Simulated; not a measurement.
# SiCl at 15 levels of theory: results, times and hardware

SiCl has 2 atoms, and is taken here with a charge of +1 and with spin multiplicity 3, which need not be its ground state. A run at the CCSDT(Q)/cc-pVTZ level (68 basis functions) finished in 21 s, on one NVIDIA H100 GPU and 2 threads of an AMD EPYC 7R13 (Zen 3). Every run below took under a minute.

Neighbour distances: Si–Cl 2.07 Å. Single points, run with an electronic-structure code.

| Method | Basis | Energy (hartree) | Correlation energy (hartree) | Wall time | Hardware | Notes |
| --- | --- | --- | --- | --- | --- | --- |
| PBE | cc-pVDZ (36 functions) | −748.92305 | – | 3.2 s | 1 thread, Arm Neoverse V1 | unrestricted |
| revPBE | cc-pVDZ (36 functions) | −749.11948 | – | 3.3 s | 1 thread, Arm Neoverse V1 | unrestricted |
| r²SCAN | cc-pVDZ (36 functions) | −749.19911 | – | 9.0 s | 1 thread, Arm Neoverse V1 | unrestricted |
| HF | cc-pVDZ (36 functions) | −748.05123 | – | 0.51 s | 1 thread, Arm Neoverse V1 | unrestricted |
| B3LYP | cc-pVDZ (36 functions) | −749.28615 | – | 1.6 s | 1 thread, Arm Neoverse V1 | unrestricted |
| PBE0 | cc-pVDZ (36 functions) | −748.98305 | – | 1.2 s | 1 thread, Arm Neoverse V1 | unrestricted |
| ωB97M-V | cc-pVDZ (36 functions) | −749.21292 | – | 4.7 s | 1 thread, Arm Neoverse V1 | unrestricted |
| B2PLYP | cc-pVDZ (36 functions) | −748.98952 | – | 3.8 s | 1 thread, Arm Neoverse V1 | 10 frozen orbitals; unrestricted |
| MP2 | 6-31G (26 functions) | −748.02217 | −0.06102 | 0.48 s | 1 thread, Arm Neoverse V2 | 10 frozen orbitals; unrestricted |
| RPA@PBE | cc-pVDZ (36 functions) | −748.34677 | −0.31694 | 4.8 s | 1 thread, Arm Neoverse V1 | 10 frozen orbitals; unrestricted |
| SC-NEVPT2(8,7) | cc-pVDZ (36 functions) | −748.21917 | – | 2.8 s | 1 thread, Arm Neoverse V1 | frozen core; restricted open-shell |
| CCSD(T) | cc-pVDZ (36 functions) | −748.24992 | −0.19868 | 2.3 s | 1 thread, Arm Neoverse V1 | 10 frozen orbitals; unrestricted |
| CCSD(T) | def2-QZVPP (140 functions) | −748.38150 | −0.29058 | 12 s | 4 threads, Arm Neoverse V2 | 10 frozen orbitals; unrestricted |
| CCSDT(Q) | cc-pVDZ (36 functions) | −748.25161 | −0.20037 | 8.5 s | 1 thread, Arm Neoverse V1 | 10 frozen orbitals; unrestricted |
| CCSDTQ | 6-31G (26 functions) | −748.04000 | −0.07883 | 29 s | 1 thread, Arm Neoverse V2 | 10 frozen orbitals; unrestricted |
| full CI | 6-31G (26 functions) | −748.03996 | – | 35 s | 1 thread, Arm Neoverse V2 | 10 frozen orbitals; restricted open-shell |

No ratio to PBE/cc-pVDZ is drawn for the higher levels, because of different hardware or settings or searches for a lower state. CCSDT(Q)/cc-pVDZ lies 1.69 millihartree below CCSD(T)/cc-pVDZ.

Another geometry was used too. Neighbour distances: Si–Cl 2.06 Å. Single points, run with an electronic-structure code. Settings: cc-pVTZ (68 functions); unrestricted.

| Method | Energy (hartree) | Correlation energy (hartree) | Wall time | Hardware | Notes |
| --- | --- | --- | --- | --- | --- |
| PBE | −748.95275 | – | 4.3 s | 1 thread, AMD EPYC 7R13 (Zen 3) |  |
| CCSDT(Q) | −748.35089 | −0.26867 | 21 s | 1 × NVIDIA H100 + 2 threads, AMD EPYC 7R13 (Zen 3) | 10 frozen orbitals |

No cost ratio is given, since the runs differ in hardware.

The CCSDT(Q)/cc-pVTZ run was launched with `dft run in.yaml --threads 2 --pin off --events-out ev --progress --plain --max-ram 24576MiB --backend cuda --devices 0, --max-vram 18GiB`.

Each time is the wall time of a single run on a shared host, where other jobs can slow it. Other jobs may have used the GPU too. The program was a development build of December 2026, and later builds may differ in speed. Unless noted, its times include a search for a lower state from other starts. The results hold for the settings shown, and need not be converged.
